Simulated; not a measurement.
# Timings for CH5B2: PBE, CCSD(T) and more

CH5B2 has 8 atoms, and is taken here with a charge of −1 and with spin multiplicity 1. A run at the CCSD(T)/def2-TZVPPD level (196 basis functions) finished in 39 s, on 2 threads of an Arm Neoverse V1.

Neighbour distances: B–C 1.47 Å, B–B 1.67 Å, C–H 1.09 to 1.10 Å, B–H 1.22 to 1.23 Å. Single points, run with an electronic-structure code. Settings: def2-TZVPPD (196 functions). Each run used 2 threads of an Arm Neoverse V1.
- PBE-D4: 2.1 s; energy −90.66249 hartree
- r²SCAN-D4: 3.6 s; energy −90.74253 hartree
- B3LYP-D4: 2.8 s; energy −90.83610 hartree
- PBE0-D4: 2.7 s; energy −90.68027 hartree, HOMO–LUMO gap 4.11 eV
- ωB97M-V: 8.5 s; energy −90.74362 hartree
- CCSD(T) (3 frozen orbitals): 39 s; energy −90.57433 hartree, correlation energy −0.46353 hartree

With matching settings and hardware, r²SCAN-D4 took about 1.7 times as long as PBE-D4, ωB97M-V about 4.0 times and CCSD(T) about 18 times.

The CCSD(T) run was launched with `dft run in.yaml --threads 2 --pin off --events-out ev --progress --plain --max-ram 4352MiB`.

Times are wall-clock times, each measured once on a host shared with other jobs, which makes it rough. The program was a development build of December 2026, and later builds may differ in speed. Unless noted, its times include a search for a lower state from other starts. Results belong to these settings; their convergence is not shown here.
